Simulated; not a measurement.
How long does PBE0 take for C4H12N2O2W?

C4H12N2O2W has 21 atoms, and is taken here with a charge of −1 and with spin multiplicity 2. A run at the PBE0-D4/def2-TZVPD level (453 basis functions) took 2.1 min, on 4 threads of an Arm Neoverse V2.

Neighbour distances include: W–O 1.90 Å, W–N 1.77 Å, C–O 1.40 Å, C–N 1.42 Å. Single points, computed with an electronic-structure code. Settings: def2-TZVPD (453 functions); unrestricted; no search from other starts; core potential. Each run used 4 threads of an Arm Neoverse V2.

Method    Energy (hartree)  Wall time  Notes
PBE-D4    −486.52667        56 s       started from an earlier run
BHLYP-D4  −486.56444        3.8 min    started from an earlier run
PBE0-D4   −486.46739        2.1 min

No ratio to PBE-D4 is drawn for BHLYP-D4 or PBE0-D4, because of different settings or a start from an earlier run. The highest filled level lies above zero in at least one run, where the extra charge is then held only by the finite basis.

The PBE0-D4 run was launched with:
    dft run in.yaml --threads 4 --pin off --events-out ev --progress --plain --max-ram 8704MiB

Times are wall-clock times, each measured once on a host shared with other jobs, which makes it rough. The program was a development build of December 2026, and later builds may differ in speed. The results hold for the settings shown, and need not be converged.
